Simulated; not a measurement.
# What PBE and r²SCAN cost for Cd6Te6

The system is an interface cell of composition Cd6Te6. A relaxation of the atoms and part of the cell at the r²SCAN level (12 atoms, 9×9×2 k mesh) finished in 5.9 min, on 4 threads of an Arm Neoverse V2. Every run below took under ten minutes.

Starting cell: 12 atoms, edges of 4.637, 4.637 and 22.719 Å, angles of 90°, 90° and 120°. Relaxation of the atoms and part of the cell, computed with an electronic-structure code. Further output: fields on a grid. Settings: plane waves to 500 eV with PAW (an earlier set); a 9×9×2 k mesh; no spin polarisation. r²SCAN took 5.9 min on 4 threads of an Arm Neoverse V2. Result: gap 1.17 eV.

Another structure of this composition, at the start: 12 atoms, edges of 4.680, 4.680 and 22.929 Å, angles of 90°, 90° and 120°. Relaxation of the atoms and part of the cell, run with an electronic-structure code. Further output: fields on a grid. Settings: plane waves to 420 eV with PAW (an earlier set); a 9×9×2 k mesh; no spin polarisation. PBE took 2.5 min on 4 threads of an Intel Xeon at 2.7 GHz. Result: gap 0.59 eV.

The r²SCAN run was launched with `dft run input.yaml --threads 4 --pin off --max-ram 12288MiB --backend cpu --events-out ev --progress --plain --runs-dir out`.

Times are wall-clock times, each measured once on a host shared with other jobs, which makes it rough. The program was a development build of December 2026, and later builds may differ in speed. Gaps lie between the cell's highest filled and lowest empty level on the k mesh. The results hold for the settings shown, and need not be converged.
